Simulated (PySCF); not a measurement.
# The cost of calculations on SiH2OCl3

SiH2OCl3 has 7 atoms, and is taken here as neutral and with spin multiplicity 2. A run at the CCSD(T)/def2-SVP level (96 basis functions) took 51 s in PySCF, on 2 threads of an AMD EPYC 9R45 (Zen 5). Every run below took under five minutes.

Neighbour distances: Si–Cl 2.03 to 2.07 Å, Si–O 1.91 Å, Si–H 1.71 Å, O–H 0.97 Å. The geometry comes from a search for a transition state. Single points, run with PySCF 2.14.0. Settings: unrestricted; density fitting. Hardware for each run: 2 threads of an AMD EPYC 9R45 (Zen 5).

| Method | Basis | Energy (hartree) | Correlation energy (hartree) | Dipole (D) | Wall time | Notes |
| --- | --- | --- | --- | --- | --- | --- |
| PBE-D4 | def2-TZVPP (227 functions) | −1745.90421 | – | 2.44 | 13 s |  |
| SVWN5 | def2-TZVPP (227 functions) | −1740.56184 | – | 2.46 | 9.0 s |  |
| r²SCAN-D4 | def2-TZVPP (227 functions) | −1746.53795 | – | 2.56 | 26 s |  |
| B3LYP-D4 | def2-TZVPP (227 functions) | −1746.75133 | – | 2.48 | 12 s |  |
| PBE0-D4 | def2-TZVPP (227 functions) | −1746.03456 | – | 2.56 | 2.5 min |  |
| ωB97M-V | def2-TZVPP (227 functions) | −1746.57023 | – | 2.50 | 50 s |  |
| PBE-QIDH | def2-TZVPP (227 functions) | −1745.67988 | – | – | 2.3 min | 21 frozen orbitals |
| MP2 | def2-TZVPP (227 functions) | −1744.54090 | −0.94282 | – | 46 s | 21 frozen orbitals |
| CCSD(T) | def2-SVP (96 functions) | −1743.67055 | −0.75664 | – | 51 s | 21 frozen orbitals |

On like hardware and at like settings, ωB97M-V/def2-TZVPP took about 4.0 times as long as PBE-D4/def2-TZVPP, PBE-QIDH/def2-TZVPP about 11 times and MP2/def2-TZVPP about 3.7 times. No ratio to PBE-D4/def2-TZVPP is drawn for CCSD(T)/def2-SVP, since the runs differ in settings.

The CCSD(T)/def2-SVP run was launched with `python input.py`.

Each time is the wall time of a single run on a shared host, where other jobs can slow it. Results belong to these settings; their convergence is not shown here.
